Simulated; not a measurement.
# C8H16O at 11 levels of theory: results, times and hardware

C8H16O (SMILES CC(C)C(=O)C(C)(C)C) has 25 atoms, and is taken here as neutral and with spin multiplicity 1. A run at the CCSD(T)/def2-TZVPP level (503 basis functions) took 43 s, on one NVIDIA H100 GPU and 4 threads of an AMD EPYC 7R13 (Zen 3). Every run below took under a minute.

Neighbour distances: C–O 1.21 Å, C–C 1.52 to 1.54 Å, C–H 1.09 Å. Single points, run with an electronic-structure code. Each one ran with one NVIDIA H100 GPU and 4 threads of an AMD EPYC 7R13 (Zen 3).

| Method | Basis | Energy (hartree) | Correlation energy (hartree) | HOMO–LUMO gap (eV) | Dipole (D) | Wall time | Notes |
| --- | --- | --- | --- | --- | --- | --- | --- |
| LDA | def2-TZVPP (503 functions) | −386.35068 | – | 3.69 | – | 2.4 s |  |
| BLYP-D4 | def2-TZVPP (503 functions) | −389.70980 | – | 3.85 | – | 2.6 s |  |
| B97M-V | def2-TZVPP (503 functions) | −389.85944 | – | 4.55 | – | 6.5 s |  |
| r²SCAN-D4 | def2-TZVPP (503 functions) | −389.63768 | – | 4.28 | 2.42 | 4.6 s | also forces |
| BHLYP-D4 | def2-TZVPP (503 functions) | −389.64632 | – | 9.14 | – | 4.7 s |  |
| HSE06-D4 | def2-TZVPP (503 functions) | −389.38853 | – | 5.65 | – | 5.5 s |  |
| PBE0-D4 | def2-TZVPP (503 functions) | −389.41344 | – | 6.44 | – | 4.4 s |  |
| PBE-QIDH | def2-TZVPP (503 functions) | −389.34670 | – | – | – | 5.5 s | 9 frozen orbitals |
| MP2 | def2-QZVPP (993 functions) | −389.01888 | −1.72688 | – | – | 9.0 s | 9 frozen orbitals |
| RPA@PBE | def2-TZVPP (503 functions) | −389.85731 | −2.67310 | – | – | 4.0 s | 9 frozen orbitals |
| CCSD(T) | def2-TZVPP (503 functions) | −389.04521 | −1.77092 | – | – | 43 s | 9 frozen orbitals |

No ratio to LDA/def2-TZVPP is drawn for the higher levels, because of different settings or a GPU on a shared host.

The CCSD(T)/def2-TZVPP run was launched with `dft run in.yaml --threads 4 --pin off --events-out ev --progress --plain --max-ram 41984MiB --backend cuda --devices 0, --max-vram 37GiB`.

Each time is the wall time of a single run on a shared host, where other jobs can slow it. Other jobs may have used the GPU too. The times of the program are those of a development build of December 2026. Unless noted, its times include a search for a lower state from other starts. Results belong to these settings; their convergence is not shown here.
